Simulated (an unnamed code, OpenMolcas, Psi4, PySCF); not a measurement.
# AlGeNH4O: results and run times by method

AlGeNH4O (SMILES [NH2][GeH]1[O][AlH]1) has 8 atoms, and is taken here as neutral and with spin multiplicity 1. A run at the CCSD(T)/def2-TZVPP level (208 basis functions) finished in 2.6 min in the unnamed code, on 2 threads of an Arm Neoverse V1. Every run below took under ten minutes.

Neighbour distances include: Al–Ge 2.33 Å, Ge–O 1.90 Å, Ge–N 1.82 Å, Al–O 1.70 Å. Single points, computed with the unnamed code. Each one ran with 2 threads of an Arm Neoverse V1.

| Method | Basis | Energy (hartree) | Correlation energy (hartree) | HOMO–LUMO gap (eV) | Dipole (D) | Wall time | Notes |
| --- | --- | --- | --- | --- | --- | --- | --- |
| LDA | def2-TZVPP (208 functions) | −2446.71220 | – | 3.02 | – | 2.0 s |  |
| BLYP-D4 | def2-TZVPP (208 functions) | −2451.96314 | – | 3.09 | – | 3.3 s |  |
| B97M-V | def2-TZVPP (208 functions) | −2451.44142 | – | 3.48 | – | 14 s |  |
| r²SCAN-D4 | def2-TZVPP (208 functions) | −2451.81779 | – | 3.55 | 1.33 | 8.0 s | also forces |
| HSE06-D4 | def2-TZVPP (208 functions) | −2451.38751 | – | 4.14 | – | 6.0 s |  |
| PBE0-D4 | def2-TZVPP (208 functions) | −2451.39934 | – | 4.90 | – | 4.9 s |  |
| ωB97X-V | def2-TZVPP (208 functions) | −2451.64075 | – | 8.98 | – | 14 s |  |
| PBE-QIDH | def2-TZVPP (208 functions) | −2450.96151 | – | – | – | 9.5 s | 16 frozen orbitals |
| MP2 | def2-QZVPP (393 functions) | −2450.16328 | −1.08683 | – | – | 34 s | 16 frozen orbitals |
| RPA@PBE | def2-TZVPP (208 functions) | −2450.18665 | −1.23660 | – | – | 8.0 s | 16 frozen orbitals |
| CCSD(T) | def2-TZVPP (208 functions) | −2449.85072 | −0.82982 | – | – | 2.6 min | 16 frozen orbitals |

At the same numerical settings on the same kind of machine, PBE-QIDH/def2-TZVPP took about 4.7 times as long as LDA/def2-TZVPP, RPA@PBE/def2-TZVPP about 4.0 times and CCSD(T)/def2-TZVPP about 78 times. No ratio to LDA/def2-TZVPP is drawn for r²SCAN-D4/def2-TZVPP or MP2/def2-QZVPP, since the runs differ in settings.

Neighbour distances include: Al–Ge 2.33 Å, Ge–O 1.90 Å, Ge–N 1.82 Å, Al–O 1.70 Å. Single points, computed with Psi4 1.11. Settings: 6-31G* (86 functions).

| Method | Energy (hartree) | Correlation energy (hartree) | HOMO–LUMO gap (eV) | Dipole (D) | Hardware | Notes |
| --- | --- | --- | --- | --- | --- | --- |
| PBE | −2450.93052 | – | 3.14 | 1.15 | 1 thread, Intel Xeon Platinum 8259CL (Cascade Lake) | also forces |
| r²SCAN | −2451.41988 | – | 3.61 | 1.25 | 1 thread, Intel Xeon Platinum 8259CL (Cascade Lake) |  |
| HF | −2448.62732 | – | 10.06 | 1.83 | 1 thread, Intel Xeon 6975P-C (Granite Rapids) |  |
| B3LYP | −2451.59378 | – | 4.60 | 1.34 | 1 thread, Intel Xeon Platinum 8375C (Ice Lake) |  |
| B2PLYP | −2450.91212 | – | – | – | 1 thread, Intel Xeon Platinum 8259CL (Cascade Lake) | 16 frozen orbitals; density fitting for correlation |
| MP2 | −2449.27935 | −0.65202 | – | – | 1 thread, Intel Xeon 6975P-C (Granite Rapids) | 16 frozen orbitals |
| MP3 | −2449.26915 | −0.64182 | – | – | 1 thread, Intel Xeon Platinum 8259CL (Cascade Lake) | 16 frozen orbitals |
| CCSD(T) | −2449.30821 | −0.68089 | – | – | 1 thread, Intel Xeon 6975P-C (Granite Rapids) | 16 frozen orbitals |

MP2 gives 96 % of the correlation energy of CCSD(T).

The geometry is the same as just above. Single points, run with OpenMolcas 26.06. Settings: 6-31G* (86 functions). Hardware for each run: 1 thread of an AMD EPYC 7R43 (Zen 3).

| Method | Energy (hartree) | Correlation energy (hartree) | HOMO–LUMO gap (eV) | Dipole (D) | Notes |
| --- | --- | --- | --- | --- | --- |
| PBE | −2450.93052 | – | 3.14 | 1.15 | also forces |
| r²SCAN | −2451.42012 | – | 3.61 | 1.25 | also forces |
| HF | −2448.62732 | – | 10.06 | 1.83 | also forces |
| B3LYP | −2451.59378 | – | 4.60 | 1.34 | also forces |
| B2PLYP | −2450.91143 | – | – | – | 16 frozen orbitals |
| MP2 | −2449.27935 | −0.65202 | – | – | 16 frozen orbitals |
| CCSD(T) | −2449.30821 | −0.68089 | – | – | 16 frozen orbitals |

MP2 gives 96 % of the correlation energy of CCSD(T).

Neighbour distances include: Al–Ge 2.33 Å, Ge–O 1.90 Å, Ge–N 1.82 Å, Al–O 1.70 Å. Single points, computed with PySCF 2.14.0. Settings: def2-TZVPP (208 functions). Hardware for each run: 1 thread of an Arm Neoverse N1.

| Method | Energy (hartree) | Correlation energy (hartree) | HOMO–LUMO gap (eV) | Dipole (D) | Notes |
| --- | --- | --- | --- | --- | --- |
| PBE-D4 | −2451.32661 | – | 3.09 | 1.25 |  |
| r²SCAN-D4 | −2451.81792 | – | 3.55 | 1.33 | density fitting with def2-universal-jkfit |
| M06-2X | −2451.85007 | – | 6.53 | 1.53 | density fitting with def2-universal-jkfit |
| B2PLYP | −2451.34423 | – | – | – | 16 frozen orbitals |
| MP2 | −2449.80364 | −0.78274 | – | – | 16 frozen orbitals |

No ratio to PBE-D4 is drawn for the higher levels, since the runs differ in settings.

The CCSD(T)/def2-TZVPP run was launched with `dft run in.yaml --threads 2 --pin off --events-out ev --progress --plain --max-ram 4352MiB`.

Times are wall-clock times, each measured once on a shared host, where other jobs can slow it. The unnamed code was a development build of December 2026, and later builds may differ in speed. Unless noted, its times include a search for a lower state from other starts. The results hold for the settings shown, and need not be converged.
